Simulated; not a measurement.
The cost of calculations on AlBH3I

AlBH3I has 6 atoms, and is taken here as neutral and with spin multiplicity 1. A run at the CCSD(T)/def2-TZVPP level (165 basis functions) needed 52 s, on 2 threads of an Arm Neoverse V2.

Neighbour distances include: Al–I 3.14 Å, B–I 2.07 Å, Al–B 1.96 Å, I–H 1.77 Å. Single points, computed with an electronic-structure code. Settings: def2-TZVPP (165 functions); core potential. Each run used 2 threads of an Arm Neoverse V2.

Method     Energy (hartree)  Correlation energy (hartree)  HOMO–LUMO gap (eV)  Wall time  Notes
PBE-D4     −566.35492        –                             –                   2.0 s
r²SCAN-D4  −566.60141        –                             –                   4.9 s
B3LYP-D4   −566.65540        –                             –                   2.8 s
PBE0-D4    −566.38891        –                             3.35                2.8 s
ωB97M-V    −566.44600        –                             –                   11 s
CCSD(T)    −565.44475        −0.76901                      –                   52 s       10 frozen orbitals

On like hardware and at like settings, r²SCAN-D4 took about 2.5 times as long as PBE-D4, ωB97M-V about 5.4 times and CCSD(T) about 27 times.

The CCSD(T) run was launched with:
    dft run in.yaml --threads 2 --pin off --events-out ev --progress --plain --max-ram 4352MiB

Each time is the wall time of a single run on a shared host, where other jobs can slow it. The times of the program are those of a development build of December 2026. Unless noted, its times include a search for a lower state from other starts. Results belong to these settings; their convergence is not shown here.
